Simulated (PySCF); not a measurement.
Timings for C7H3F3: CAM-B3LYP and PBE0

C7H3F3 (SMILES C#CC#CC=CC(F)(F)F) has 13 atoms, and is taken here as neutral and with spin multiplicity 1. A TDDFT calculation at the PBE0/def2-SVPD level (233 basis functions) needed 38 s in PySCF, on 1 thread of an Arm Neoverse V1. Every run below took under a minute.

Neighbour distances: C–F 1.34 to 1.35 Å, C–C 1.21 to 1.49 Å, C–H 1.05 to 1.08 Å. TDDFT calculations with polarisability, computed with PySCF 2.14.0 (with in-house routines). Settings: density fitting. Each run used 1 thread of an Arm Neoverse V1.

Method     Basis                      Lowest singlet excitation (eV)  HOMO–LUMO gap (eV)  Wall time  Notes
CAM-B3LYP  6-311G** (198 functions)   4.11                            7.35                28 s       3 singlets and 2 triplets; Tamm–Dancoff
PBE0       def2-SVPD (233 functions)  3.88                            5.08                38 s       6 singlets and 2 triplets

No ratio is drawn from the two times, since the runs differ in settings.

Times are wall-clock times, each measured once on a shared host, where other jobs can slow it. Results belong to these settings; their convergence is not shown here.
